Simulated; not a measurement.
# LiBH3SBr: results and run times by method

LiBH3SBr has 7 atoms, and is taken here as neutral and with spin multiplicity 1. A run at the CCSD(T)/pcseg-1 level (83 basis functions) took 17 s, on 1 thread of an Intel Xeon at 2.5 GHz (Skylake/Cascade Lake). Every run below took under a minute.

Neighbour distances include: Li–Br 2.21 Å, B–S 1.75 Å, Li–S 2.44 Å, S–H 1.33 Å. Single points, computed with an electronic-structure code. Settings: pcseg-1 (83 functions). Hardware for each run: 1 thread of an Intel Xeon at 2.5 GHz (Skylake/Cascade Lake).

| Method | Energy (hartree) | Correlation energy (hartree) | Wall time | Notes |
| --- | --- | --- | --- | --- |
| PBE-D3(BJ) | −3005.67274 | – | 6.0 s |  |
| revPBE-D3(BJ) | −3006.00757 | – | 8.2 s |  |
| B97M-V | −3005.73479 | – | 23 s |  |
| r²SCAN-D3(BJ) | −3006.22030 | – | 12 s |  |
| HF | −3003.56353 | – | 3.9 s |  |
| B3LYP-D4 | −3006.36978 | – | 8.4 s |  |
| ωB97M-V | −3006.08209 | – | 33 s |  |
| ωB97X-V | −3005.98611 | – | 25 s |  |
| B2PLYP | −3005.65396 | – | 14 s | 15 frozen orbitals |
| MP2 | −3003.90778 | −0.34425 | 5.1 s | 15 frozen orbitals |
| RPA@PBE | −3004.13330 | −0.59533 | 12 s | 15 frozen orbitals |
| CCSD(T) | −3003.95613 | −0.39260 | 17 s | 15 frozen orbitals |

No ratio to PBE-D3(BJ) is drawn for the higher levels, because of different settings, searches for a lower state or possibly different loads on the hosts. MP2 gives 88 % of the correlation energy of CCSD(T). A busy host probably lengthened several of these runs.

The CCSD(T) run was launched with `dft run job.yaml --threads 1 --pin off --max-ram 2610MiB --events-out events.jsonl --progress --plain --runs-dir runs`.

Each time is the wall time of a single run on a shared host, where other jobs can slow it. The program was a development build of December 2026, and later builds may differ in speed. Unless noted, its times include a search for a lower state from other starts. The results hold for the settings shown, and need not be converged.
